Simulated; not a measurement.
Timings for C4H7FGeS: r²SCAN and PBE0

C4H7FGeS (SMILES [F][GeH]1[CH2]C=CS[CH2]1) has 14 atoms, and is taken here as neutral and with spin multiplicity 3, which need not be its ground state. A run at the PBE0/def2-SVPD level (224 basis functions) finished in 16 s, on 4 threads of an Arm Neoverse V1. Every run below took under a minute.

Neighbour distances include: Ge–F 1.76 Å, Ge–C 1.97 Å, C–S 1.78 to 1.84 Å, C–C 1.35 to 1.50 Å. Single point, computed with an electronic-structure code. Settings: def2-SVPD (224 functions); unrestricted. PBE0 took 16 s on 4 threads of an Arm Neoverse V1. Result: energy −2730.33005 hartree.

Another geometry was used too. Neighbour distances include: Ge–F 1.77 Å, Ge–C 1.99 to 2.00 Å, C–S 1.77 to 1.83 Å, C–C 1.33 to 1.49 Å. Single point, computed with an electronic-structure code. Settings: def2-SVP (155 functions); unrestricted; no search from other starts. r²SCAN-D4 took 6.0 s on 4 threads of an Arm Neoverse V1. Result: energy −2730.81965 hartree.

The PBE0/def2-SVPD run was launched with:
    dft run input.yaml --threads 4 --pin off --max-ram 7830MiB --events-out events.jsonl --progress --plain --runs-dir runs

Times are wall-clock times, each measured once on a shared host, where other jobs can slow it. The program was a development build of December 2026, and later builds may differ in speed. Unless noted, its times include a search for a lower state from other starts. The results hold for the settings shown, and need not be converged.
